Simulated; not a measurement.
# What r²SCAN and CCSD(T) cost for C5H6ClF

C5H6ClF (SMILES FC1=C(Cl)CCC1) has 13 atoms, and is taken here as neutral and with spin multiplicity 1. A run at the CCSD(T)/def2-SVP level (132 basis functions) took 23 s, on 4 threads of an Arm Neoverse V1. Every run below took under a minute.

Neighbour distances: C–Cl 1.73 Å, C–F 1.34 Å, C–C 1.35 to 1.55 Å, C–H 1.11 Å. Single points, computed with an electronic-structure code. Each one ran with 4 threads of an Arm Neoverse V1.
- MP2 (def2-TZVPP, 312 functions; 11 frozen orbitals): 11 s; energy −753.12361 hartree, correlation energy −1.25457 hartree
- CCSD(T) (def2-SVP, 132 functions; 11 frozen orbitals): 23 s; energy −752.45686 hartree, correlation energy −1.08390 hartree

No cost ratio is given, since the runs differ in settings.

Another geometry was used too. Neighbour distances: C–Cl 1.72 Å, C–F 1.34 Å, C–C 1.33 to 1.54 Å, C–H 1.09 Å. Single point, computed with an electronic-structure code. Settings: def2-SVP (132 functions); no search from other starts. r²SCAN-D4 took 1.9 s on 4 threads of an Arm Neoverse V1. Result: energy −753.61241 hartree.

The CCSD(T)/def2-SVP run was launched with `dft run input.yaml --threads 4 --pin off --max-ram 7830MiB --events-out events.jsonl --progress --plain --runs-dir runs`.

Times are wall-clock times, each measured once on a host shared with other jobs, which makes it rough. The times of the program are those of a development build of December 2026. Unless noted, its times include a search for a lower state from other starts. The results hold for the settings shown, and need not be converged.
